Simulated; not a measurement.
# AlBSiHF: results and run times by method

AlBSiHF has 5 atoms, and is taken here with a charge of +1 and with spin multiplicity 2. A run at the CCSD(T)/def2-SVP level (69 basis functions) took 18 s, on 1 thread of an Arm Neoverse V1.

Neighbour distances include: Al–Si 2.59 Å, Al–F 1.95 Å, B–Si 2.06 Å, Al–B 2.41 Å. Single points, computed with an electronic-structure code. Settings: unrestricted. Each run used 1 thread of an Arm Neoverse V1.

| Method | Basis | Energy (hartree) | Correlation energy (hartree) | Wall time | Notes |
| --- | --- | --- | --- | --- | --- |
| MP2 | def2-TZVPP (160 functions) | −655.79854 | −0.46680 | 73 s | 12 frozen orbitals |
| CCSD(T) | def2-SVP (69 functions) | −655.41180 | −0.42437 | 18 s | 12 frozen orbitals |

No ratio is drawn from the two times, since the runs differ in settings. ⟨S²⟩ of the unrestricted determinant reaches 1.05, against 0.75 for a pure spin state. The T1 diagnostic reaches 0.049, so coupled cluster is less dependable here than usual.

The CCSD(T)/def2-SVP run was launched with `dft run input.yaml --threads 1 --pin off --max-ram 2610MiB --events-out events.jsonl --progress --plain --runs-dir runs`.

Each time is the wall time of a single run on a host shared with other jobs, which makes it rough. The program was a development build of December 2026, and later builds may differ in speed. Unless noted, its times include a search for a lower state from other starts. Results belong to these settings; their convergence is not shown here.
